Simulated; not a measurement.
# C6H7B at 3 levels of theory: results, times and hardware

C6H7B (SMILES C=CC1=CBC=C1) has 14 atoms, and is taken here as neutral and with spin multiplicity 1. A run at the CCSD(T)/def2-SVP level (133 basis functions) took 14 s, on 2 threads of an Intel Xeon 6975P-C (Granite Rapids). Every run below took under a minute.

Neighbour distances: C–C 1.35 to 1.53 Å, B–C 1.57 to 1.59 Å, C–H 1.09 to 1.10 Å, B–H 1.21 Å. Single points, run with an electronic-structure code. Each run used 2 threads of an Intel Xeon 6975P-C (Granite Rapids).

| Method | Basis | Energy (hartree) | Correlation energy (hartree) | Wall time | Notes |
| --- | --- | --- | --- | --- | --- |
| MP2 | def2-TZVPP (315 functions) | −257.02349 | −1.03591 | 11 s | 7 frozen orbitals |
| CCSD(T) | def2-SVP (133 functions) | −256.66485 | −0.95580 | 14 s | 7 frozen orbitals |

No ratio is drawn from the two times, since the runs differ in settings.

Another geometry was used too. Neighbour distances: C–C 1.33 to 1.50 Å, B–C 1.56 to 1.58 Å, C–H 1.08 Å, B–H 1.17 Å. Single point, computed with an electronic-structure code. Settings: def2-SVP (133 functions); no search from other starts. r²SCAN-D4 took 2.0 s on 2 threads of an Intel Xeon 6975P-C (Granite Rapids). Result: energy −257.26750 hartree, HOMO–LUMO gap 1.85 eV.

The CCSD(T)/def2-SVP run was launched with `dft run input.yaml --threads 2 --pin off --max-ram 5220MiB --events-out events.jsonl --progress --plain --runs-dir runs`.

Times are wall-clock times, each measured once on a host shared with other jobs, which makes it rough. The times of the program are those of a development build of December 2026. Unless noted, its times include a search for a lower state from other starts. Results belong to these settings; their convergence is not shown here.
